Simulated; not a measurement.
# C2H9NSi2: results and run times by method

C2H9NSi2 has 14 atoms, and is taken here as neutral and with spin multiplicity 1. A geometry optimisation at the B3LYP/def2-SVP level (123 basis functions) took 75 s, on 2 threads of an Arm Neoverse V1. Every run below took under five minutes.

Neighbour distances at the start include: Si–Si 2.32 Å, Si–N 1.65 Å, Si–C 1.78 Å, C–N 1.39 Å. Geometry optimisations, run with an electronic-structure code. Settings: def2-SVP (123 functions).

| Method | Energy (hartree) | Dipole (D) | Wall time | Hardware |
| --- | --- | --- | --- | --- |
| BLYP-D4 | −714.98185 | 1.81 | 37 s | 2 threads, Intel Xeon Platinum 8375C (Ice Lake) |
| B3LYP | −715.09021 | 1.87 | 75 s | 2 threads, Arm Neoverse V1 |

No cost ratio is given, since the runs differ in hardware.

The B3LYP run was launched with `dft run input.yaml --threads 2 --pin off --max-ram 3072MiB --backend cpu --events-out ev --progress --plain --runs-dir out`.

Times are wall-clock times, each measured once on a host shared with other jobs, which makes it rough. The program was a development build of December 2026, and later builds may differ in speed. Unless noted, its times include a search for a lower state from other starts. The results hold for the settings shown, and need not be converged.
